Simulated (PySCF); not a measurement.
# The cost of calculations on C5H4F2O

C5H4F2O (SMILES FC(F)c1ccco1) has 12 atoms, and is taken here as neutral and with spin multiplicity 1. A TDDFT calculation at the PBE0/def2-SVPD level (201 basis functions) finished in 29 s in PySCF, on 1 thread of an Intel Xeon Platinum 8488C (Sapphire Rapids).

Neighbour distances: C–F 1.36 Å, C–O 1.34 to 1.35 Å, C–C 1.36 to 1.49 Å, C–H 1.07 to 1.10 Å. TDDFT calculations with polarisability, run with PySCF 2.14.0 (with in-house routines). Settings: def2-SVPD (201 functions); density fitting. Each one ran with 1 thread of an Intel Xeon Platinum 8488C (Sapphire Rapids).

| Method | Lowest singlet excitation (eV) | HOMO–LUMO gap (eV) | Wall time | Notes |
| --- | --- | --- | --- | --- |
| KT2 | 5.79 | 4.61 | 33 s | 3 singlets and 2 triplets |
| PBE0 | 6.07 | 6.62 | 29 s | 6 singlets and 2 triplets |

No ratio is drawn from the two times, since the runs differ in settings.

Times are wall-clock times, each measured once on a shared host, where other jobs can slow it. The results hold for the settings shown, and need not be converged.
